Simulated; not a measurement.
# Timings for Al32N31O: PBEsol and HSE06

The system is a supercell of composition Al32N31O. A run at the HSE06 level (64 atoms, 1×1×1 shifted k mesh) needed 12 s, on one NVIDIA GB200 GPU and 8 threads of an Arm Neoverse V2.

Cell: 64 atoms, edges of 8.755 Å, angles of 90°, 10.49 Å³ per atom. Single point with forces, populations and analysis of states, run with an electronic-structure code. Settings: plane waves to 420 eV with PAW; a 1×1×1 shifted k mesh; spin-polarised; symmetry off. HSE06 took 12 s on one NVIDIA GB200 GPU and 8 threads of an Arm Neoverse V2. Result: gap 0.59 eV, largest force 0.068 eV/Å, net moment 1.00 μB.

At one k point in this cell, the results of HSE06 may be off.

Starting cell: 64 atoms, edges of 8.755 Å, angles of 90°, 10.49 Å³ per atom. Its atoms' positions may differ from those above. Relaxation of the atoms, computed with an electronic-structure code. Further output: populations. Settings: plane waves to 420 eV with PAW; a 1×1×1 shifted k mesh; spin-polarised; symmetry off. PBEsol took 2.9 s on one NVIDIA GB200 GPU and 8 threads of an Arm Neoverse V2. Result: gap 0.23 eV, net moment 1.00 μB.

The HSE06 run was launched with `dft run in.yaml --threads 8 --pin off --max-ram 118750MiB --runs-dir r --events-out ev --progress --plain --backend cuda --devices 0, --max-vram 170GiB`.

Times are wall-clock times, each measured once on a shared host, where other jobs can slow it. Other jobs may have used the GPU too. The times of the program are those of a development build of December 2026. With spin, its times can include a search for a lower state. Gaps lie between the cell's highest filled and lowest empty level on the k mesh. The 1×1×1 mesh is coarse, and a denser one would cost more. The results hold for the settings shown, and need not be converged.
